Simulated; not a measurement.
CH3BeSe: results and run times by method

CH3BeSe (SMILES [BeH2-][CH]=[Se]) has 6 atoms, and is taken here with a charge of −1 and with spin multiplicity 1. A run at the CCSD(T)/def2-SVPD level (97 basis functions) finished in 14 s, on 1 thread of an Arm Neoverse V1.

Neighbour distances: C–Se 1.81 Å, Be–C 1.73 Å, C–H 1.11 Å, Be–H 1.40 Å. Single points, computed with an electronic-structure code. Each run used 1 thread of an Arm Neoverse V1.

Method   Basis                        Energy (hartree)  Correlation energy (hartree)  Wall time  Notes
MP2      def2-TZVPPD (167 functions)  −2454.61178       −0.52978                      5.1 s      10 frozen orbitals
CCSD(T)  def2-SVPD (97 functions)     −2454.20870       −0.48194                      14 s       10 frozen orbitals

No ratio is drawn from the two times, since the runs differ in settings.

The CCSD(T)/def2-SVPD run was launched with:
    dft run input.yaml --threads 1 --pin off --max-ram 2610MiB --events-out events.jsonl --progress --plain --runs-dir runs

Each time is the wall time of a single run on a shared host, where other jobs can slow it. The program was a development build of December 2026, and later builds may differ in speed. Unless noted, its times include a search for a lower state from other starts. The results hold for the settings shown, and need not be converged.
